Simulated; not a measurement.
# What PBE and HSE06 cost for Li2BiS2

The system is a crystal of composition Li2BiS2. A run at the HSE06-D3(BJ) level (5 atoms, 6×6×6 k mesh) took 1.9 min, on 4 threads of an Arm Neoverse V1.

Cell: 5 atoms, space group Immm, edges of 7.297 Å, angles of 148°, 147.8° and 46°, 21.87 Å³ per atom. Single points with forces, stress and populations, run with an electronic-structure code. Settings: plane waves to 420 eV with PAW; a 6×6×6 k mesh; no spin polarisation. Each run used 4 threads of an Arm Neoverse V1.

| Method | Gap (eV) | Pressure (GPa) | Largest force (eV/Å) | Wall time | Notes |
| --- | --- | --- | --- | --- | --- |
| PBE | none | 0.0 | 0.079 | 3.0 s | also fields on a grid |
| HSE06-D3(BJ) | none | −3.9 | 0.025 | 1.9 min | also DOS |

No cost ratio is given, since the runs differ in settings.

The HSE06-D3(BJ) run was launched with `dft run input.yaml --threads 4 --pin off --max-ram 8192MiB --backend cpu --events-out ev --progress --plain --runs-dir out`.

Each time is the wall time of a single run on a host shared with other jobs, which makes it rough. The program was a development build of December 2026, and later builds may differ in speed. Results belong to these settings; their convergence is not shown here.
